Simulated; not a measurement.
# Al24H2SO36: results and run times by method

The system is a slab of composition Al24H2SO36. A run at the HSE06-D3(BJ) level (63 atoms, 1×1×1 k mesh) finished in 7.3 s, on one NVIDIA H100 GPU and 4 threads of an AMD EPYC 7R13 (Zen 3). Every run below took under a minute.

Cell: 63 atoms, edges of 9.518, 9.518 and 21.506 Å, angles of 90°, 90° and 120°. Single points, run with an electronic-structure code. Settings: a 1×1×1 k mesh; no spin polarisation. Each run used one NVIDIA H100 GPU and 4 threads of an AMD EPYC 7R13 (Zen 3).

| Method | Basis | Gap (eV) | Largest force (eV/Å) | Wall time | Notes |
| --- | --- | --- | --- | --- | --- |
| LDA | PAW, 420 eV | 0.21 | 7.061 | 2.3 s | also forces |
| RPBE | PAW, 420 eV | 0.35 | 6.289 | 2.5 s | also forces |
| r²SCAN+rVV10 | PAW, 500 eV | 0.45 | 7.279 | 10 s | also forces |
| HSE06-D3(BJ) | PAW, 420 eV | 0.98 | – | 7.3 s |  |

No ratio to LDA is drawn for r²SCAN+rVV10 or HSE06-D3(BJ), since the runs differ in settings. The gap is 0.77 eV wider with HSE06-D3(BJ) than with LDA. The forces show that the atoms are well away from equilibrium.

Times are wall-clock times, each measured once on a shared host, where other jobs can slow it. Other jobs may have used the GPU too. The program was a development build of December 2026, and later builds may differ in speed. Gaps lie between the cell's highest filled and lowest empty level on the k mesh. The 1×1×1 mesh is coarse, and a denser one would cost more. The results hold for the settings shown, and need not be converged.
